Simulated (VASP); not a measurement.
# Rb2BiF6: results and run times by method

The system is a crystal of composition Rb2BiF6. A run at the r²SCAN level (9 atoms, 5×5×6 k mesh) needed 59 min in VASP, with 1 MPI rank on an AMD EPYC (Zen 5).

Cell: 9 atoms, space group P-3m1, edges of 7.617, 7.617 and 5.927 Å, angles of 90°, 90° and 60°, 33.09 Å³ per atom. Single point with forces, stress and fields on a grid, computed with VASP 6.6.1. Settings: plane waves to 660 eV with PAW (Bi_d, F, Rb_sv); a 5×5×6 k mesh; no spin polarisation. r²SCAN took 59 min with 1 MPI rank on an AMD EPYC (Zen 5). Result: no gap, pressure −7.7 GPa, largest force 1.936 eV/Å.

The forces show that the atoms are well away from equilibrium. The time of r²SCAN includes a first step with PBE, which took 13 min.

Another cell: 9 atoms, space group P-3m1, edges of 5.998, 5.998 and 4.937 Å, angles of 90°, 90° and 120°, 17.09 Å³ per atom. Single point with forces, stress and fields on a grid, computed with VASP 6.6.1. Settings: plane waves to 520 eV with PAW (Bi_d, F, Rb_sv); a 7×7×7 k mesh; no spin polarisation. PBE took 11 min with 1 MPI rank on an AMD EPYC (Zen 5). Result: no gap, pressure 39.9 GPa, largest force 9.962 eV/Å.

The forces show that the atoms are well away from equilibrium.

Each step of the r²SCAN run was launched with `mpirun -np 1 vasp_std > vasp.out`.

Each time is the wall time of a single run on a shared host, where other jobs can slow it. Results belong to these settings; their convergence is not shown here.
